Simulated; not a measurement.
# How long does CCSD(T) take for C4H2Be?

C4H2Be (SMILES [BeH][C]#CC#C) has 7 atoms, and is taken here as neutral and with spin multiplicity 1. A run at the CCSD(T)/def2-TZVP level (155 basis functions) finished in 14 s, on 2 threads of an Intel Xeon at 2.5 GHz (Skylake/Cascade Lake). Every run below took under a minute.

Neighbour distances: C–C 1.21 to 1.36 Å, Be–C 1.64 Å, C–H 1.07 Å, Be–H 1.33 Å. Single points, computed with an electronic-structure code. Each run used 2 threads of an Intel Xeon at 2.5 GHz (Skylake/Cascade Lake).

| Method | Basis | Energy (hartree) | Correlation energy (hartree) | HOMO–LUMO gap (eV) | Dipole (D) | Wall time | Notes |
| --- | --- | --- | --- | --- | --- | --- | --- |
| PBE0 | def2-TZVPD (187 functions) | −168.07571 | – | 5.84 | 1.28 | 8.7 s | also forces |
| CCSD(T) | def2-TZVP (155 functions) | −167.92439 | −0.71241 | – | – | 14 s | 4 frozen orbitals |

No ratio is drawn from the two times, since the runs differ in settings.

Another geometry was used too. Neighbour distances: C–C 1.21 to 1.36 Å, Be–C 1.66 Å, C–H 1.05 Å, Be–H 1.27 Å. Single point, run with an electronic-structure code. Settings: def2-SVP (75 functions); no search from other starts. r²SCAN-D4 took 1.9 s on 2 threads of an Intel Xeon at 2.5 GHz (Skylake/Cascade Lake). Result: energy −168.00363 hartree, HOMO–LUMO gap 4.43 eV.

The CCSD(T)/def2-TZVP run was launched with `dft run input.yaml --threads 2 --pin off --max-ram 4350MiB --events-out events.jsonl --progress --plain --runs-dir runs`.

Each time is the wall time of a single run on a shared host, where other jobs can slow it. The program was a development build of December 2026, and later builds may differ in speed. Unless noted, its times include a search for a lower state from other starts. Results belong to these settings; their convergence is not shown here.
